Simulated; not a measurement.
AuSn5: results and run times by method

AuSn5 has 6 atoms, and is taken here as neutral and with spin multiplicity 2. A run at the MP2/def2-TZVP level (290 basis functions) took 66 s, on 6 threads of an Intel Xeon at 2.5 GHz, building on an earlier run. Every run below took under five minutes.

Neighbour distances: Au–Sn 2.75 to 2.90 Å, Sn–Sn 2.83 to 3.24 Å. Single points, run with an electronic-structure code. Settings: def2-TZVP (290 functions); unrestricted; no search from other starts; core potential; started from an earlier run. Each one ran with 6 threads of an Intel Xeon at 2.5 GHz.

Method     Energy (hartree)  Correlation energy (hartree)  Dipole (D)  Wall time  Notes
PBE-D4     −1207.57392       –                             –           15 s
revPBE-D4  −1207.85588       –                             –           13 s
r²SCAN-D4  −1207.96680       –                             –           30 s
HSE06-D4   −1207.53592       –                             0.21        42 s       also forces
PBE0-D4    −1207.54030       –                             –           47 s
MP2        −1203.80492       −2.09022                      –           66 s       20 frozen orbitals

No ratio to PBE-D4 is drawn for the higher levels, because of different settings or a start from an earlier run. ⟨S²⟩ of the unrestricted determinant reaches 0.95, against 0.75 for a pure spin state.

The MP2 run was launched with:
    dft run in.yaml --threads 6 --pin off --events-out ev --progress --plain --max-ram 7833MiB

Each time is the wall time of a single run on a shared host, where other jobs can slow it. The times of the program are those of a development build of December 2026. Results belong to these settings; their convergence is not shown here.
